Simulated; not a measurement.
# Li8Nb8AgO24 at 3 levels of theory: results, times and hardware

The system is a supercell of composition Li8Nb8AgO24 with a charge of +1 per cell. A run at the HSE06 level (41 atoms, 1×1×1 shifted k mesh) took 18 s, on 8 threads of an Intel Xeon Platinum 8581C (Emerald Rapids), building on an earlier run. Every run below took under a minute.

Cell: 41 atoms, edges of 5.550, 11.101 and 11.101 Å, angles of 55.7°, 10.63 Å³ per atom. Single points with forces, run with an electronic-structure code. Settings: a 1×1×1 shifted k mesh; no spin polarisation. Hardware for each run: 8 threads of an Intel Xeon Platinum 8581C (Emerald Rapids).
- PBE (plane waves to 550 eV with PAW (an earlier set)): 2.8 s; gap 2.65 eV, largest force 0.020 eV/Å
- r²SCAN (plane waves to 500 eV with PAW (an earlier set)): 3.2 s; gap 2.95 eV, largest force 0.187 eV/Å
- HSE06 (plane waves to 420 eV with PAW (an earlier set); started from an earlier run; also populations and analysis of states): 18 s; gap 4.05 eV, largest force 0.513 eV/Å

No ratio to PBE is drawn for r²SCAN or HSE06, since the runs differ in settings.

The HSE06 run was launched with `dft run input.yaml --threads 8 --pin off --max-ram 18841MiB --backend cpu --events-out ev --progress --plain --runs-dir out`.

Each time is the wall time of a single run on a shared host, where other jobs can slow it. The times of the program are those of a development build of December 2026. Gaps lie between the cell's highest filled and lowest empty level on the k mesh. The 1×1×1 mesh is coarse, and a denser one would cost more. The results hold for the settings shown, and need not be converged.
